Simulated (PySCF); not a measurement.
# Timings for AlGeH3ClF: RPA@PBE and G₀W₀@PBE0

The system is AlGeH3ClF in a periodic box. A run at the G₀W₀@PBE0 level (7 atoms, 1×1×1 k mesh) finished in 1.9 min in PySCF, on 2 threads of an Intel Xeon at 2.7 GHz, building on an earlier run. Every run below took under five minutes.

Cell: 7 atoms, edges of 13.000, 14.000 and 13.000 Å, angles of 90°. Single points, run with PySCF 2.14.0. Settings: Gaussian basis pob-tzvp-rev2 (all-electron); a 1×1×1 k mesh; no spin polarisation; integrals read from an earlier run. Each run used 2 threads of an Intel Xeon at 2.7 GHz.
- RPA@PBE (20 frozen bands; time includes a second solve with a finite-size correction): 1.8 min; correlation energy −3.884 eV/atom
- G₀W₀@PBE0 (20 frozen bands): 1.9 min; gap 11.70 eV

No cost ratio is given, because of a start from an earlier run. The 11.70 eV of G₀W₀@PBE0 is a quasiparticle gap; its starting point has 7.70 eV.

The G₀W₀@PBE0 run was launched with `OMP_NUM_THREADS=2 python -u run.py > log`.

Each time is the wall time of a single run on a host shared with other jobs, which makes it rough. Gaps lie between the cell's highest filled and lowest empty level on the k mesh. Results belong to these settings; their convergence is not shown here.
